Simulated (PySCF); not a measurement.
# What PBE and CCSD(T) cost for C3H6Cl2

C3H6Cl2 has 11 atoms, and is taken here with a charge of +1 and with spin multiplicity 2. A run at the CCSD(T)/6-31G* level (90 basis functions) took 7.4 min in PySCF, on 1 thread of an Arm Neoverse V1.

Neighbour distances: C–Cl 1.78 to 1.79 Å, C–C 1.52 Å, C–H 1.09 Å. Single points, run with PySCF 2.14.0. Settings: unrestricted.

| Method | Basis | Energy (hartree) | Correlation energy (hartree) | Wall time | Hardware | Notes |
| --- | --- | --- | --- | --- | --- | --- |
| PBE | 6-31G* (90 functions) | −1037.38934 | – | 98 s | 1 thread, Arm Neoverse V1 |  |
| SVWN5 | 6-31G* (90 functions) | −1033.83942 | – | 64 s | 1 thread, Arm Neoverse V1 |  |
| M06-L | 6-31G* (90 functions) | −1037.89290 | – | 3.8 min | 1 thread, Arm Neoverse V1 |  |
| r²SCAN | 6-31G* (90 functions) | −1037.78930 | – | 3.6 min | 1 thread, Arm Neoverse V1 |  |
| HF | 3-21G (65 functions) | −1030.63465 | – | 1.5 s | 1 thread, Arm Neoverse V2 |  |
| B3LYP | 6-31G* (90 functions) | −1037.94902 | – | 98 s | 1 thread, Arm Neoverse V1 |  |
| M06-2X | 6-31G* (90 functions) | −1037.79955 | – | 3.6 min | 1 thread, Arm Neoverse V1 |  |
| PBE0 | 6-31G* (90 functions) | −1037.47082 | – | 96 s | 1 thread, Arm Neoverse V1 |  |
| B2PLYP | 6-31G* (90 functions) | −1037.46122 | – | 1.9 min | 1 thread, Arm Neoverse V2 | 13 frozen orbitals |
| CCSD(T) | 6-31G* (90 functions) | −1036.39953 | −0.73856 | 7.4 min | 1 thread, Arm Neoverse V1 | 13 frozen orbitals |

With matching settings and hardware, r²SCAN/6-31G* took about 2.2 times as long as PBE/6-31G*, PBE0/6-31G* about as long and CCSD(T)/6-31G* about 4.6 times. No ratio to PBE/6-31G* is drawn for B2PLYP/6-31G*, since the runs differ in hardware.

The CCSD(T)/6-31G* run was launched with `OMP_NUM_THREADS=1 python input.py`.

Each time is the wall time of a single run on a shared host, where other jobs can slow it. The results hold for the settings shown, and need not be converged.
